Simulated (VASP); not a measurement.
# Timings for HfIBr: PBE and r²SCAN

The system is a slab of composition HfIBr. A run at the r²SCAN level (3 atoms, 15×15×1 k mesh) took 11 min in VASP, with 1 MPI rank on an Intel Xeon Platinum 8559C (Emerald Rapids).

Cell: 3 atoms, edges of 3.539, 3.539 and 32.000 Å, angles of 90°, 90° and 120°. Single points with forces and stress, computed with VASP 6.6.1. Settings: a 15×15×1 k mesh; no spin polarisation.

| Method | Basis | Gap (eV) | Largest force (eV/Å) | Wall time | Hardware | Notes |
| --- | --- | --- | --- | --- | --- | --- |
| PBE-D3(BJ) | PAW (Br, Hf_pv, I), 520 eV | none | 0.050 | 3.9 min | 1 MPI rank, AMD EPYC (Zen 5) |  |
| r²SCAN | PAW (Br, Hf_pv, I), 440 eV | none | 0.086 | 11 min | 1 MPI rank, Intel Xeon Platinum 8559C (Emerald Rapids) | also fields on a grid |

No cost ratio is given, since the runs differ in hardware and settings. The time of r²SCAN includes a first step with PBE, which took 2.4 min.

Each step of the r²SCAN run was launched with `mpirun -np 1 vasp_std > vasp.out`.

Times are wall-clock times, each measured once on a host shared with other jobs, which makes it rough. Results belong to these settings; their convergence is not shown here.
